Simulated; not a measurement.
# The cost of calculations on CH3ClFSi2

CH3ClFSi2 (SMILES F[Si]1C[SiH]1Cl) has 8 atoms, and is taken here as neutral and with spin multiplicity 2. A run at the r²SCAN-D4/def2-SVP level (97 basis functions) took 3.9 s, on 2 threads of an Intel Xeon Platinum 8259CL (Cascade Lake). Every run below took under ten seconds.

Neighbour distances include: Si–Cl 2.04 Å, Si–Si 2.33 Å, Si–F 1.65 Å, Si–C 1.93 Å. Single points, computed with an electronic-structure code. Settings: unrestricted. Hardware for each run: 2 threads of an Intel Xeon Platinum 8259CL (Cascade Lake).

| Method | Basis | Energy (hartree) | Wall time | Notes |
| --- | --- | --- | --- | --- |
| r²SCAN-D4 | def2-SVP (97 functions) | −1178.38320 | 3.9 s | no search from other starts |
| HF | STO-3G (40 functions) | −1162.95614 | 0.61 s |  |

No cost ratio is given, since the runs differ in settings.

The r²SCAN-D4/def2-SVP run was launched with `dft run input.yaml --threads 2 --pin off --max-ram 4350MiB --events-out events.jsonl --progress --plain --runs-dir runs`.

Each time is the wall time of a single run on a shared host, where other jobs can slow it. The times of the program are those of a development build of December 2026. Unless noted, its times include a search for a lower state from other starts. The results hold for the settings shown, and need not be converged.
